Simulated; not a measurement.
# The cost of calculations on TiFe2

The system is a crystal of composition TiFe2. A relaxation of cell and atoms at the r²SCAN level (12 atoms, 6×6×2 k mesh) finished in 6.7 min, on 1 thread of an Arm Neoverse V2.

Starting cell: 12 atoms, space group P6_3/mmc, edges of 4.785, 4.785 and 7.799 Å, angles of 90°, 90° and 120°, 12.89 Å³ per atom. Relaxations of cell and atoms, computed with an electronic-structure code. Further output: populations. Settings: spin-polarised.
- PBE (plane waves to 420 eV with PAW; 12×12×6 mesh; also fields on a grid): 11 min on 1 thread of an Intel Xeon 6975P-C (Granite Rapids); relaxed volume 12.74 Å³/atom, no gap, net moment 10.34 μB
- r²SCAN (plane waves to 500 eV with PAW; 6×6×2 mesh): 6.7 min on 1 thread of an Arm Neoverse V2; relaxed volume 13.32 Å³/atom, no gap, net moment 13.99 μB

No cost ratio is given, since the runs differ in hardware and settings.

The r²SCAN run was launched with `dft run input.yaml --threads 1 --pin off --max-ram 3072MiB --backend cpu --events-out ev --progress --plain --runs-dir out`.

Each time is the wall time of a single run on a host shared with other jobs, which makes it rough. The program was a development build of December 2026, and later builds may differ in speed. With spin, its times can include a search for a lower state. Some runs may not have reached the lowest state. The results hold for the settings shown, and need not be converged.
